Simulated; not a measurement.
# CH6AlB2F at 3 levels of theory: results, times and hardware

CH6AlB2F (SMILES B[CH](B)[AlH][F]) has 11 atoms, and is taken here as neutral and with spin multiplicity 1. A run at the CCSD(T)/def2-SVP level (104 basis functions) took 6.0 s, on 2 threads of an Arm Neoverse V2.

Neighbour distances include: Al–F 1.66 Å, Al–C 1.97 Å, B–C 1.53 Å, Al–H 1.57 Å. Single points, run with an electronic-structure code. Each one ran with 2 threads of an Arm Neoverse V2.
- PBE0 (def2-TZVPD, 248 functions; also forces): 7.5 s; energy −433.48443 hartree, HOMO–LUMO gap 6.67 eV, dipole 1.95 D
- MP2 (def2-TZVPP, 250 functions; 9 frozen orbitals): 4.5 s; energy −432.93901 hartree, correlation energy −0.70976 hartree
- CCSD(T) (def2-SVP, 104 functions; 9 frozen orbitals): 6.0 s; energy −432.54733 hartree, correlation energy −0.62950 hartree

No ratio to PBE0/def2-TZVPD is drawn for MP2/def2-TZVPP or CCSD(T)/def2-SVP, since the runs differ in settings.

The CCSD(T)/def2-SVP run was launched with `dft run input.yaml --threads 2 --pin off --max-ram 4350MiB --events-out events.jsonl --progress --plain --runs-dir runs`.

Each time is the wall time of a single run on a host shared with other jobs, which makes it rough. The program was a development build of December 2026, and later builds may differ in speed. Unless noted, its times include a search for a lower state from other starts. The results hold for the settings shown, and need not be converged.
